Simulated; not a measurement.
# What PBE and HSE06 cost for MgB63N63

The system is a supercell of composition MgB63N63 with a charge of +2 per cell. A run at the HSE06 level (127 atoms, 1×1×1 shifted k mesh) needed 46 s, on one NVIDIA H100 GPU and 4 threads of an AMD EPYC 7R13 (Zen 3), building on an earlier run. Every run below took under a minute.

Cell: 127 atoms, edges of 10.251 Å, angles of 60°, 6.00 Å³ per atom. Single points with forces, computed with an electronic-structure code. Settings: spin-polarised; total moment held. Each run used one NVIDIA H100 GPU and 4 threads of an AMD EPYC 7R13 (Zen 3).

| Method | Basis | k mesh | Gap (eV) | Largest force (eV/Å) | Net moment (μB) | Wall time | Notes |
| --- | --- | --- | --- | --- | --- | --- | --- |
| PBE | PAW (an earlier set), 420 eV | 2×2×2 shifted | none | 0.397 | 2.00 | 20 s | started from an earlier run; also populations, field gradients and analysis of states |
| r²SCAN | PAW (an earlier set), 500 eV | 1×1×1 shifted | 0.06 | 0.207 | 2.00 | 3.9 s |  |
| HSE06 | PAW (an earlier set), 420 eV | 1×1×1 shifted | 0.41 | 0.372 | 2.00 | 46 s | started from an earlier run; also populations, field gradients and analysis of states |

No ratio to PBE is drawn for r²SCAN or HSE06, since the runs differ in settings. At one k point in this cell, the results of HSE06 may be off.

Times are wall-clock times, each measured once on a host shared with other jobs, which makes it rough. Other jobs may have used the GPU too. The times of the program are those of a development build of December 2026. With spin, its times can include a search for a lower state. Gaps lie between the cell's highest filled and lowest empty level on the k mesh. The 1×1×1 mesh is coarse, and a denser one would cost more. Results belong to these settings; their convergence is not shown here.
